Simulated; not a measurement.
# C6H9ClO: results and run times by method

C6H9ClO (SMILES OC12CC(Cl)CC1C2) has 17 atoms, and is taken here as neutral and with spin multiplicity 1. A run at the r²SCAN-D4/def2-SVP level (161 basis functions) took 2.3 s, on 4 threads of an Arm Neoverse V1. Every run below took under ten seconds.

Neighbour distances include: C–Cl 1.78 Å, C–O 1.39 Å, C–C 1.50 to 1.53 Å, O–H 0.96 Å. Single points, computed with an electronic-structure code. Each run used 4 threads of an Arm Neoverse V1.

| Method | Basis | Energy (hartree) | Wall time | Notes |
| --- | --- | --- | --- | --- |
| r²SCAN-D4 | def2-SVP (161 functions) | −768.87328 | 2.3 s | no search from other starts |
| HF | STO-3G (53 functions) | −758.09144 | 0.26 s |  |

No ratio is drawn from the two times, since the runs differ in settings.

The r²SCAN-D4/def2-SVP run was launched with `dft run input.yaml --threads 4 --pin off --max-ram 7830MiB --events-out events.jsonl --progress --plain --runs-dir runs`.

Times are wall-clock times, each measured once on a host shared with other jobs, which makes it rough. The program was a development build of December 2026, and later builds may differ in speed. Unless noted, its times include a search for a lower state from other starts. Results belong to these settings; their convergence is not shown here.
